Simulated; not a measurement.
# C4H5FGeO at 3 levels of theory: results, times and hardware

C4H5FGeO (SMILES Fc1occ[c]1[GeH3]) has 12 atoms, and is taken here as neutral and with spin multiplicity 1. A run at the CCSD(T)/def2-SVP level (141 basis functions) needed 17 s, on 2 threads of an Intel Xeon 6975P-C (Granite Rapids). Every run below took under a minute.

Neighbour distances include: Ge–C 1.94 Å, C–F 1.32 Å, C–O 1.34 to 1.37 Å, C–C 1.36 to 1.45 Å. Single points, run with an electronic-structure code. Each run used 2 threads of an Intel Xeon 6975P-C (Granite Rapids).
- MP2 (def2-TZVPP, 304 functions; 15 frozen orbitals): 12 s; energy −2405.49847 hartree, correlation energy −1.36397 hartree
- CCSD(T) (def2-SVP, 141 functions; 15 frozen orbitals): 17 s; energy −2404.66959 hartree, correlation energy −1.18414 hartree

No ratio is drawn from the two times, since the runs differ in settings.

Another geometry was used too. Neighbour distances include: Ge–C 1.93 Å, C–F 1.33 Å, C–O 1.33 to 1.35 Å, C–C 1.36 to 1.43 Å. Single point, computed with an electronic-structure code. Settings: def2-SVP (141 functions); no search from other starts. r²SCAN-D4 took 1.6 s on 2 threads of an Intel Xeon 6975P-C (Granite Rapids). Result: energy −2406.77763 hartree, HOMO–LUMO gap 5.19 eV.

The CCSD(T)/def2-SVP run was launched with `dft run input.yaml --threads 2 --pin off --max-ram 5220MiB --events-out events.jsonl --progress --plain --runs-dir runs`.

Each time is the wall time of a single run on a host shared with other jobs, which makes it rough. The program was a development build of December 2026, and later builds may differ in speed. Unless noted, its times include a search for a lower state from other starts. The results hold for the settings shown, and need not be converged.
